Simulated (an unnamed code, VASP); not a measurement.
# How long does HSE06 take for WTe?

The system is a crystal of composition WTe. A run at the HSE06 level (2 atoms, 6×6×6 k mesh) took 1.7 min in the unnamed code, on 1 thread of an Arm Neoverse V2.

Cell: 2 atoms, space group F-43m, edges of 4.277 Å, angles of 60°, 27.66 Å³ per atom. Single points with forces and stress, run with the unnamed code.
- PBEsol (plane waves to 420 eV with PAW; 12×12×12 mesh; no spin polarisation): 7.1 s on 1 thread of an Arm Neoverse V1; no gap, pressure −1.1 GPa
- r²SCAN (plane waves to 500 eV with PAW; 12×12×12 mesh; no spin polarisation): 16 s on 1 thread of an Arm Neoverse V2; no gap, pressure 0.7 GPa
- HSE06 (plane waves to 420 eV with PAW; 6×6×6 mesh; spin-polarised; also populations): 1.7 min on 1 thread of an Arm Neoverse V2; no gap, pressure 1.5 GPa, net moment 1.40 μB

No ratio to PBEsol is drawn for r²SCAN or HSE06, since the runs differ in hardware and settings.

The cell is the same as above. Single points with populations, run with VASP 6.6.1. Settings: spin-polarised.
- PBEsol (plane waves to 520 eV with PAW (Te, W_sv); 12×12×12 mesh; total moment held): pressure −0.1 GPa, net moment 1.25 μB
- r²SCAN (plane waves to 520 eV with PAW (Te, W_sv); 12×12×12 mesh; also fields on a grid): no gap, pressure 2.4 GPa, net moment 1.46 μB
- HSE06 (plane waves to 400 eV with PAW (Te, W_sv); 6×6×6 mesh): no gap, pressure 1.0 GPa, net moment 1.40 μB

The HSE06 (unnamed code) run was launched with `dft run input.yaml --threads 1 --pin off --max-ram 2560MiB --backend cpu --events-out ev --progress --plain --runs-dir out`.

Each time is the wall time of a single run on a host shared with other jobs, which makes it rough. The times of the unnamed code are those of a development build of December 2026. Some runs may not have reached the lowest state. Results belong to these settings; their convergence is not shown here.
